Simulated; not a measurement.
# C8H12O2 at 2 levels of theory: results, times and hardware

C8H12O2 has 22 atoms, and is taken here with a charge of −1 and with spin multiplicity 2. A run at the PBE0-DH/ANO-RCC-VTZP level (468 basis functions) took 19 s, on one NVIDIA H100 GPU and 5 threads of an AMD EPYC 7R13 (Zen 3).

Neighbour distances: C–O 1.20 Å, C–C 1.51 to 1.53 Å, C–H 1.09 to 1.10 Å. Single points, run with an electronic-structure code.
- BLYP (def2-mTZVPP, 260 functions; restricted open-shell; also forces): 26 s on 5 threads of an AMD EPYC 7R13 (Zen 3); energy −462.46381 hartree
- PBE0-DH (ANO-RCC-VTZP, 468 functions; 10 frozen orbitals; unrestricted; no search from other starts): 19 s on one NVIDIA H100 GPU and 5 threads of an AMD EPYC 7R13 (Zen 3); energy −462.40763 hartree

No cost ratio is given, since the runs differ in hardware and settings.

The PBE0-DH/ANO-RCC-VTZP run was launched with `dft run in.yaml --threads 5 --pin off --events-out ev --progress --plain --max-ram 66560MiB --backend cuda --devices 0, --max-vram 37GiB`.

Each time is the wall time of a single run on a host shared with other jobs, which makes it rough. Other jobs may have used the GPU too. The program was a development build of December 2026, and later builds may differ in speed. Unless noted, its times include a search for a lower state from other starts. Results belong to these settings; their convergence is not shown here.
